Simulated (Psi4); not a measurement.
# What BLYP and B2PLYP cost for HSO2Cl

HSO2Cl (SMILES O=[SH](=O)Cl) has 5 atoms, and is taken here as neutral and with spin multiplicity 3, which need not be its ground state. A run at the B2PLYP-D4/pcseg-3 level (281 basis functions) took 33 s in Psi4, on 1 thread of an Intel Xeon 6975P-C (Granite Rapids). Every run below took under a minute.

Neighbour distances: S–Cl 2.04 Å, S–O 1.42 Å, S–H 1.40 Å. Single points, run with Psi4 1.11. Settings: unrestricted.
- BLYP (6-311+G**, 110 functions): 14 s on 1 thread of an AMD EPYC 9R45 (Zen 5); energy −1009.23459 hartree, dipole 1.51 D
- TPSS (6-311+G**, 110 functions; also forces): 46 s on 1 thread of an AMD EPYC 9R45 (Zen 5); energy −1009.30816 hartree, dipole 1.57 D
- B2PLYP-D4 (pcseg-3, 281 functions; 12 frozen orbitals; density fitting; density fitting for correlation): 33 s on 1 thread of an Intel Xeon 6975P-C (Granite Rapids); energy −1008.98784 hartree

No ratio to BLYP/6-311+G** is drawn for TPSS/6-311+G** or B2PLYP-D4/pcseg-3, since the runs differ in hardware or settings.

The B2PLYP-D4/pcseg-3 run was launched with `psi4 --qcschema input.json -n 1 --memory 1600MB`.

Times are wall-clock times, each measured once on a host shared with other jobs, which makes it rough. Results belong to these settings; their convergence is not shown here.
